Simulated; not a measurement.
# The cost of calculations on Au4

Au4 has 4 atoms, and is taken here with a charge of −1 and with spin multiplicity 2. A run at the RPA@PBE/def2-TZVPD level (172 basis functions) took 9.5 s, on 4 threads of an Arm Neoverse V2, building on an earlier run.

Neighbour distances: Au–Au 2.61 to 2.65 Å. Single points, computed with an electronic-structure code. Settings: def2-TZVPD (172 functions); unrestricted; no search from other starts; core potential; started from an earlier run. Each one ran with 4 threads of an Arm Neoverse V2.

| Method | Energy (hartree) | Correlation energy (hartree) | Wall time | Notes |
| --- | --- | --- | --- | --- |
| PBE-D4 | −543.30583 | – | 3.5 s |  |
| r²SCAN-D4 | −543.35880 | – | 9.5 s |  |
| BHLYP-D4 | −542.56333 | – | 7.0 s |  |
| CAM-B3LYP-D4 | −542.92161 | – | 7.5 s |  |
| ωB97X-V | −542.93961 | – | 15 s |  |
| B2PLYP | −542.34170 | – | 10 s | no frozen orbitals |
| MP2 | −541.06453 | −1.77339 | 4.5 s | no frozen orbitals |
| RPA@PBE | −541.43496 | −2.24948 | 9.5 s | no frozen orbitals |

No ratio to PBE-D4 is drawn for the higher levels, because of a start from an earlier run. ⟨S²⟩ of the unrestricted determinant reaches 1.00, against 0.75 for a pure spin state.

The RPA@PBE run was launched with `dft run in.yaml --threads 4 --pin off --events-out ev --progress --plain --max-ram 3916MiB`.

Each time is the wall time of a single run on a host shared with other jobs, which makes it rough. The times of the program are those of a development build of December 2026. Results belong to these settings; their convergence is not shown here.
